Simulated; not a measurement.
# What HF and r²SCAN cost for C2F2N

C2F2N (SMILES F[C+]=[N+]=[C-]F) has 5 atoms, and is taken here with a charge of +1 and with spin multiplicity 1. A run at the r²SCAN-D4/def2-SVP level (70 basis functions) needed 4.2 s, on 1 thread of an AMD EPYC (Zen 3).

Neighbour distances: C–F 1.24 Å, C–N 1.23 Å. Single points, computed with an electronic-structure code. Each run used 1 thread of an AMD EPYC (Zen 3).
- r²SCAN-D4 (def2-SVP, 70 functions; no search from other starts): 4.2 s; energy −329.71545 hartree
- HF (STO-3G, 25 functions): 0.98 s; energy −324.15241 hartree

No cost ratio is given, since the runs differ in settings. A busy host probably lengthened the run of r²SCAN-D4/def2-SVP.

The r²SCAN-D4/def2-SVP run was launched with `dft run input.yaml --threads 1 --pin off --max-ram 2610MiB --events-out events.jsonl --progress --plain --runs-dir runs`.

Each time is the wall time of a single run on a shared host, where other jobs can slow it. The times of the program are those of a development build of December 2026. Unless noted, its times include a search for a lower state from other starts. The results hold for the settings shown, and need not be converged.
